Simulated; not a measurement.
# BH4OCl at 2 levels of theory: results, times and hardware

BH4OCl has 7 atoms, and is taken here as neutral and with spin multiplicity 1. A geometry optimisation at the r²SCANh-D4/def2-mTZVP level (77 basis functions) needed 26 s, on 2 threads of an Arm Neoverse V2.

Neighbour distances at the start: B–Cl 1.76 Å, O–H 0.97 to 0.98 Å, B–H 1.18 to 1.19 Å. No bond of normal length joins BH2Cl and H2O, which come within 1.87 Å. Geometry optimisation, run with an electronic-structure code. Settings: def2-mTZVP (77 functions). r²SCANh-D4 took 26 s on 2 threads of an Arm Neoverse V2. Result: energy −562.66110 hartree, dipole 4.43 D.

Neighbour distances at the start: B–Cl 1.83 Å, O–H 0.97 to 0.99 Å, B–H 1.20 Å. No bond of normal length joins BH2Cl and H2O, which come within 2.57 Å. Geometry optimisation, computed with an electronic-structure code. Settings: def2-SVP (66 functions). r²SCAN took 52 s on 1 thread of an Arm Neoverse V1. Result: energy −562.40040 hartree, dipole 4.50 D.

The r²SCANh-D4/def2-mTZVP run was launched with `dft run input.yaml --threads 2 --pin off --max-ram 3072MiB --backend cpu --events-out ev --progress --plain --runs-dir out`.

Each time is the wall time of a single run on a host shared with other jobs, which makes it rough. The program was a development build of December 2026, and later builds may differ in speed. Unless noted, its times include a search for a lower state from other starts. Results belong to these settings; their convergence is not shown here.
